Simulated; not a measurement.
# Cr2O at 4 levels of theory: results, times and hardware

Cr2O has 3 atoms, and is taken here with a charge of +1 and with spin multiplicity 4, which need not be its ground state. A run at the RPA@PBE/def2-TZVP level (121 basis functions) needed 45 s, on 4 threads of an Arm Neoverse V2. Every run below took under five minutes.

Neighbour distances: Cr–O 1.67 to 1.89 Å. Single points, run with an electronic-structure code. Settings: unrestricted. Hardware for each run: 4 threads of an Arm Neoverse V2.

| Method | Basis | Energy (hartree) | Correlation energy (hartree) | Wall time | Notes |
| --- | --- | --- | --- | --- | --- |
| HF | STO-3G (41 functions) | −2138.50473 | – | 19 s |  |
| MP2 | def2-TZVP (121 functions) | −2162.12895 | −0.86222 | 25 s | 11 frozen orbitals; no search from other starts |
| RPA@PBE | def2-TZVP (121 functions) | −2162.62419 | −1.50149 | 45 s | 11 frozen orbitals; no search from other starts |

With matching settings and hardware, RPA@PBE/def2-TZVP took about 1.8 times as long as MP2/def2-TZVP. ⟨S²⟩ of the unrestricted determinant reaches 6.91, against 3.75 for a pure spin state.

Neighbour distances at the start: Cr–O 1.68 to 1.93 Å. Geometry optimisation, run with an electronic-structure code. Settings: def2-TZVP (121 functions); unrestricted; no search from other starts. PBE0-D4 took 3.2 min on 4 threads of an Arm Neoverse V2. Result: energy −2163.41299 hartree.

⟨S²⟩ of the unrestricted determinant reaches 6.65, against 3.75 for a pure spin state.

The RPA@PBE/def2-TZVP run was launched with `dft run in.yaml --threads 4 --pin off --events-out ev --progress --plain --max-ram 3916MiB`.

Each time is the wall time of a single run on a host shared with other jobs, which makes it rough. The program was a development build of December 2026, and later builds may differ in speed. Unless noted, its times include a search for a lower state from other starts. Results belong to these settings; their convergence is not shown here.
